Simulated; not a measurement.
# Timings for MgGa95N96: PBEsol and HSE06

The system is a supercell of composition MgGa95N96 with a charge of −1 per cell. A run at the HSE06 level (192 atoms, 1×1×1 shifted k mesh) took 5.2 min, on one NVIDIA GB300 GPU and 8 threads of an Arm Neoverse V2. Every run below took under ten minutes.

Cell: 192 atoms, edges of 12.731, 16.538 and 10.371 Å, angles of 90°, 11.37 Å³ per atom. Single point with forces, populations and analysis of states, run with an electronic-structure code. Settings: plane waves to 420 eV with PAW; a 1×1×1 shifted k mesh; no spin polarisation; symmetry off. HSE06 took 5.2 min on one NVIDIA GB300 GPU and 8 threads of an Arm Neoverse V2. Result: gap 3.98 eV, largest force 0.039 eV/Å.

Another structure of this composition, at the start: 192 atoms, edges of 12.731, 12.731 and 15.557 Å, angles of 90°, 90° and 120°, 11.37 Å³ per atom. Relaxation of the atoms, run with an electronic-structure code. Further output: populations. Settings: plane waves to 420 eV with PAW; a 1×1×1 k mesh; no spin polarisation. PBEsol took 10 s on one NVIDIA H100 GPU and 4 threads of an AMD EPYC 7R13 (Zen 3). Result: gap 1.82 eV.

The HSE06 run was launched with `dft run in.yaml --threads 8 --pin off --max-ram 118750MiB --runs-dir r --events-out ev --progress --plain --backend cuda --devices 0,`.

Times are wall-clock times, each measured once on a shared host, where other jobs can slow it. Other jobs may have used the GPU too. The program was a development build of December 2026, and later builds may differ in speed. Gaps lie between the cell's highest filled and lowest empty level on the k mesh. Results belong to these settings; their convergence is not shown here.
